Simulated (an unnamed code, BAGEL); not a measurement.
# What HF and CAM-B3LYP cost for C4H3Cl

C4H3Cl (SMILES ClC=C1C=C1) has 8 atoms, and is taken here as neutral and with spin multiplicity 3, which need not be its ground state. A run at the CAM-B3LYP/aug-cc-pVDZ level (146 basis functions) took 8.5 s in the unnamed code, on 2 threads of an Arm Neoverse V2. Every run below took under ten seconds.

Neighbour distances: C–Cl 1.73 Å, C–C 1.31 to 1.43 Å, C–H 1.08 Å. Single point with forces, run with the unnamed code. Settings: aug-cc-pVDZ (146 functions); unrestricted. CAM-B3LYP took 8.5 s on 2 threads of an Arm Neoverse V2. Result: energy −614.12532 hartree, dipole 1.06 D.

Neighbour distances: C–Cl 1.73 Å, C–C 1.31 to 1.43 Å, C–H 1.08 Å. Single point, run with BAGEL 1.2.2. Settings: cc-pVDZ (89 functions); restricted open-shell; density fitting with qzvpp-jkfit. HF took 3.3 s on 1 thread of an Intel Xeon 6975P-C (Granite Rapids). Result: energy −612.48210 hartree, dipole 1.28 D.

The CAM-B3LYP/aug-cc-pVDZ run was launched with `dft run in.yaml --threads 2 --pin off --events-out ev --progress --plain --max-ram 4352MiB`.

Times are wall-clock times, each measured once on a host shared with other jobs, which makes it rough. The unnamed code was a development build of December 2026, and later builds may differ in speed. Unless noted, its times include a search for a lower state from other starts. The results hold for the settings shown, and need not be converged.
